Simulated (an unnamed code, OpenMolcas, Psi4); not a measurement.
# What PBE and CCSD(T) cost for C3H9Ga

C3H9Ga (SMILES [CH3][Ga]([CH3])[CH3]) has 13 atoms, and is taken here as neutral and with spin multiplicity 3, which need not be its ground state. A run at the CCSD(T)/def2-SVP level (119 basis functions) needed 10 min in the unnamed code, on 1 thread of an Intel Xeon Platinum 8259CL (Cascade Lake).

Neighbour distances: Ga–C 1.98 Å, C–H 1.09 to 1.10 Å. Single points, run with the unnamed code. Settings: def2-SVP (119 functions); unrestricted. Each run used 1 thread of an Intel Xeon Platinum 8259CL (Cascade Lake).

| Method | Energy (hartree) | Correlation energy (hartree) | Wall time | Notes |
| --- | --- | --- | --- | --- |
| PBE | −2043.60428 | – | 96 s |  |
| SVWN5 | −2039.89500 | – | 41 s |  |
| r²SCAN | −2043.99143 | – | 3.5 min |  |
| HF | −2041.56420 | – | 1.7 min |  |
| B3LYP | −2044.12563 | – | 2.1 min |  |
| CAM-B3LYP | −2044.09924 | – | 3.3 min |  |
| PBE0 | −2043.66694 | – | 2.5 min |  |
| B2PLYP | −2043.53892 | – | 2.4 min | 12 frozen orbitals |
| MP2 | −2042.21306 | −0.64886 | 83 s | 12 frozen orbitals |
| RPA@PBE0 | −2042.51843 | −0.98539 | 3.0 min | 12 frozen orbitals |
| CCSD(T) | −2042.28565 | −0.72145 | 10 min | 12 frozen orbitals |

No ratio to PBE is drawn for the higher levels, because of different settings or searches for a lower state. MP2 gives 90 % of the correlation energy of CCSD(T).

The geometry is the same as above. Single points, computed with Psi4 1.11. Settings: def2-SVP (119 functions); unrestricted.

| Method | Energy (hartree) | Correlation energy (hartree) | Dipole (D) | Notes |
| --- | --- | --- | --- | --- |
| HF | −2041.56420 | – | 3.97 | also forces |
| HSE06 | −2043.67380 | – | 2.02 | also forces |
| DSD-PBEP86 | −2042.96243 | – | – | 12 frozen orbitals; density fitting for correlation |
| MP2 | −2042.21306 | −0.64886 | – | 12 frozen orbitals |
| MP3 | −2042.24144 | −0.67723 | – | 12 frozen orbitals |

No ratio to HF is drawn for the higher levels, since the runs differ in hardware or settings.

The geometry is the same as above. Single points, run with OpenMolcas 26.06. Settings: def2-SVP (119 functions); unrestricted. Hardware for each run: 1 thread of an AMD EPYC 7R43 (Zen 3).

| Method | Energy (hartree) | Dipole (D) |
| --- | --- | --- |
| PBE | −2043.60417 | 4.11 |
| r²SCAN | −2043.99124 | 4.15 |
| HF | −2041.56420 | 3.97 |
| PBE0 | −2043.66694 | 2.04 |

The CCSD(T) run was launched with `dft run molecule.yaml --threads 1 --pin off --max-ram 3480MiB --events-out events.jsonl --progress --plain --runs-dir runs`.

Each time is the wall time of a single run on a host shared with other jobs, which makes it rough. The times of the unnamed code are those of a development build of December 2026. Unless noted, its times include a search for a lower state from other starts. The results hold for the settings shown, and need not be converged.
